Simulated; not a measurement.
# In62SnP64: results and run times by method

The system is a supercell of composition In62SnP64. A run at the r²SCAN level (127 atoms, 2×2×2 shifted k mesh) finished in 46 s, on one NVIDIA H100 GPU and 4 threads of an AMD EPYC 7R13 (Zen 3).

Cell: 127 atoms, edges of 16.711 Å, angles of 60°, 25.98 Å³ per atom. Single points with forces, computed with an electronic-structure code. Settings: spin-polarised; total moment held. Each one ran with one NVIDIA H100 GPU and 4 threads of an AMD EPYC 7R13 (Zen 3).
- PBE (plane waves to 420 eV with PAW (an earlier set); 1×1×1 mesh; started from an earlier run): 9.4 s; gap 0.12 eV, largest force 0.159 eV/Å, net moment 2.00 μB
- r²SCAN (plane waves to 500 eV with PAW (an earlier set); 2×2×2 shifted mesh): 46 s; no gap, largest force 0.343 eV/Å, net moment 2.00 μB

No ratio is drawn from the two times, since the runs differ in settings.

Times are wall-clock times, each measured once on a shared host, where other jobs can slow it. Other jobs may have used the GPU too. The program was a development build of December 2026, and later builds may differ in speed. With spin, its times can include a search for a lower state. Gaps lie between the cell's highest filled and lowest empty level on the k mesh. Results belong to these settings; their convergence is not shown here.
